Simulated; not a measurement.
# The cost of calculations on MoAlAs

The system is a crystal of composition MoAlAs. A relaxation of cell and atoms at the r²SCAN level (6 atoms, 10×10×6 k mesh) took 2.3 min, on 1 thread of an Arm Neoverse V2. Every run below took under five minutes.

Starting cell: 6 atoms, space group P4/nmm, edges of 3.506, 3.506 and 7.790 Å, angles of 90°, 15.96 Å³ per atom. Relaxation of cell and atoms, computed with an electronic-structure code. Settings: plane waves to 500 eV with PAW; a 10×10×6 k mesh; no spin polarisation. r²SCAN took 2.3 min on 1 thread of an Arm Neoverse V2. Result: relaxed volume 15.96 Å³/atom, no gap.

Starting cell: 6 atoms, space group P4/nmm, edges of 3.478, 3.478 and 7.766 Å, angles of 90°, 15.65 Å³ per atom. Relaxation of cell and atoms, run with an electronic-structure code. Settings: plane waves to 420 eV with PAW; a 10×10×6 k mesh; no spin polarisation. PBEsol took 59 s on 1 thread of an Arm Neoverse V2. Result: relaxed volume 15.66 Å³/atom, no gap.

The r²SCAN run was launched with `dft run input.yaml --threads 1 --pin off --max-ram 2560MiB --backend cpu --events-out ev --progress --plain --runs-dir out`.

Each time is the wall time of a single run on a shared host, where other jobs can slow it. The times of the program are those of a development build of December 2026. Results belong to these settings; their convergence is not shown here.
